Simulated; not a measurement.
# What r²SCAN and CCSD(T) cost for C7H6F2

C7H6F2 (SMILES FC1=CC2(F)C3CC1C32) has 15 atoms, and is taken here as neutral and with spin multiplicity 1. A run at the CCSD(T)/def2-SVP level (156 basis functions) took 65 s, on 4 threads of an Arm Neoverse V1. Every run below took under five minutes.

Neighbour distances: C–F 1.33 to 1.36 Å, C–C 1.34 to 1.58 Å, C–H 1.09 to 1.10 Å. Single points, computed with an electronic-structure code. Each run used 4 threads of an Arm Neoverse V1.

| Method | Basis | Energy (hartree) | Correlation energy (hartree) | Wall time | Notes |
| --- | --- | --- | --- | --- | --- |
| MP2 | def2-TZVPP (363 functions) | −469.12356 | −1.61321 | 16 s | 9 frozen orbitals |
| CCSD(T) | def2-SVP (156 functions) | −468.35623 | −1.38689 | 65 s | 9 frozen orbitals |

No cost ratio is given, since the runs differ in settings.

Another geometry was used too. Neighbour distances: C–F 1.34 to 1.36 Å, C–C 1.33 to 1.56 Å, C–H 1.07 to 1.09 Å. Single point, computed with an electronic-structure code. Settings: def2-SVP (156 functions); no search from other starts. r²SCAN-D4 took 2.4 s on 4 threads of an Arm Neoverse V1. Result: energy −469.34158 hartree.

The CCSD(T)/def2-SVP run was launched with `dft run input.yaml --threads 4 --pin off --max-ram 7830MiB --events-out events.jsonl --progress --plain --runs-dir runs`.

Times are wall-clock times, each measured once on a shared host, where other jobs can slow it. The program was a development build of December 2026, and later builds may differ in speed. Unless noted, its times include a search for a lower state from other starts. The results hold for the settings shown, and need not be converged.
